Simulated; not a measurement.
# What PBEsol and HSE06 cost for Ge5Si3O16

The system is a periodic cell of composition Ge5Si3O16. A run at the HSE06 level (72 atoms, 1×1×1 shifted k mesh) took 65 s, on one NVIDIA H100 GPU and 2 threads of an AMD EPYC 7R13 (Zen 3). Every run below took under five minutes.

Cell: 72 atoms, space group P1, edges of 9.951, 9.965 and 11.156 Å, angles of 90°, 90° and 120°, 13.31 Å³ per atom. Single point with forces, populations, fields on a grid and analysis of states, run with an electronic-structure code. Settings: plane waves to 420 eV with PAW; a 1×1×1 shifted k mesh; no spin polarisation; symmetry off. HSE06 took 65 s on one NVIDIA H100 GPU and 2 threads of an AMD EPYC 7R13 (Zen 3). Result: gap 6.51 eV, largest force 0.441 eV/Å.

Starting cell: 72 atoms, space group P1, edges of 9.951, 9.951 and 11.191 Å, angles of 90°, 90° and 120°, 13.33 Å³ per atom. Relaxation of the atoms and part of the cell, computed with an electronic-structure code. Further output: populations and fields on a grid. Settings: plane waves to 420 eV with PAW; a 1×1×1 shifted k mesh; no spin polarisation; symmetry off. PBEsol took 42 s on one NVIDIA H100 GPU and 2 threads of an AMD EPYC 7R13 (Zen 3). Result: relaxed volume 13.31 Å³/atom, gap 4.50 eV.

The HSE06 run was launched with `dft run in.yaml --threads 2 --pin off --max-ram 30400MiB --runs-dir r --events-out ev --progress --plain --backend cuda --devices 0, --max-vram 18GiB`.

Times are wall-clock times, each measured once on a shared host, where other jobs can slow it. Other jobs may have used the GPU too. The program was a development build of December 2026, and later builds may differ in speed. Gaps are read on the k mesh, which can miss the band edges. The 1×1×1 mesh is coarse, and a denser one would cost more. The results hold for the settings shown, and need not be converged.
